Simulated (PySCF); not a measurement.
# C4H5O: results and run times by method

C4H5O (SMILES [CH-]=CC(C)=O) has 10 atoms, and is taken here with a charge of −1 and with spin multiplicity 1. A run at the PBE0-D3(BJ)/ma-def2-TZVP level (205 basis functions) finished in 8.3 s in PySCF, on 1 thread of an Arm Neoverse V2. Every run below took under ten seconds.

Neighbour distances: C–O 1.22 Å, C–C 1.37 to 1.53 Å, C–H 1.10 to 1.12 Å. Single points, run with PySCF 2.14.0 (with in-house routines). Settings: ma-def2-TZVP (205 functions); density fitting. Each one ran with 1 thread of an Arm Neoverse V2.
- HF: 2.5 s; energy −229.24404 hartree, HOMO–LUMO gap 7.18 eV
- PBE0-D3(BJ): 8.3 s; energy −230.41103 hartree, HOMO–LUMO gap 3.05 eV

No ratio is drawn from the two times, because of a very short run.

Each time is the wall time of a single run on a host shared with other jobs, which makes it rough. Results belong to these settings; their convergence is not shown here.
